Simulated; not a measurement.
# CH5BOSi at 11 levels of theory: results, times and hardware

CH5BOSi (SMILES CB1O[SiH2]1) has 9 atoms, and is taken here as neutral and with spin multiplicity 1. A run at the CCSD(T)/def2-TZVPP level (205 basis functions) took 49 s, on 2 threads of an Arm Neoverse V2.

Neighbour distances include: Si–O 1.75 Å, B–Si 1.91 Å, B–O 1.35 Å, B–C 1.55 Å. Single points, run with an electronic-structure code. Hardware for each run: 2 threads of an Arm Neoverse V2.

| Method | Basis | Energy (hartree) | Correlation energy (hartree) | HOMO–LUMO gap (eV) | Dipole (D) | Wall time | Notes |
| --- | --- | --- | --- | --- | --- | --- | --- |
| BLYP-D4 | def2-TZVPP (205 functions) | −430.73988 | – | 4.25 | – | 1.9 s |  |
| revPBE-D4 | def2-TZVPP (205 functions) | −430.69100 | – | 4.26 | – | 1.8 s |  |
| B97M-V | def2-TZVPP (205 functions) | −430.69613 | – | 4.68 | – | 8.5 s |  |
| r²SCAN-D4 | def2-TZVPP (205 functions) | −430.67339 | – | 4.71 | 1.19 | 4.1 s | also forces |
| HSE06-D4 | def2-TZVPP (205 functions) | −430.47732 | – | 5.44 | – | 2.6 s |  |
| PBE0-D4 | def2-TZVPP (205 functions) | −430.49197 | – | 6.21 | – | 2.3 s |  |
| r²SCANh-D4 | def2-TZVPP (205 functions) | −430.66446 | – | 5.45 | – | 4.2 s |  |
| PBE-QIDH | def2-TZVPP (205 functions) | −430.38014 | – | – | – | 4.4 s | 8 frozen orbitals |
| MP2 | def2-QZVPP (391 functions) | −430.04092 | −0.67107 | – | – | 16 s | 8 frozen orbitals |
| RPA@PBE | def2-TZVPP (205 functions) | −430.36099 | −1.05507 | – | – | 3.9 s | 8 frozen orbitals |
| CCSD(T) | def2-TZVPP (205 functions) | −430.04243 | −0.68831 | – | – | 49 s | 8 frozen orbitals |

At the same numerical settings on the same kind of machine, PBE-QIDH/def2-TZVPP took about 2.4 times as long as BLYP-D4/def2-TZVPP, RPA@PBE/def2-TZVPP about 2.1 times and CCSD(T)/def2-TZVPP about 26 times. No ratio to BLYP-D4/def2-TZVPP is drawn for r²SCAN-D4/def2-TZVPP or MP2/def2-QZVPP, since the runs differ in settings.

The CCSD(T)/def2-TZVPP run was launched with `dft run in.yaml --threads 2 --pin off --events-out ev --progress --plain --max-ram 4352MiB`.

Each time is the wall time of a single run on a shared host, where other jobs can slow it. The program was a development build of December 2026, and later builds may differ in speed. Unless noted, its times include a search for a lower state from other starts. Results belong to these settings; their convergence is not shown here.
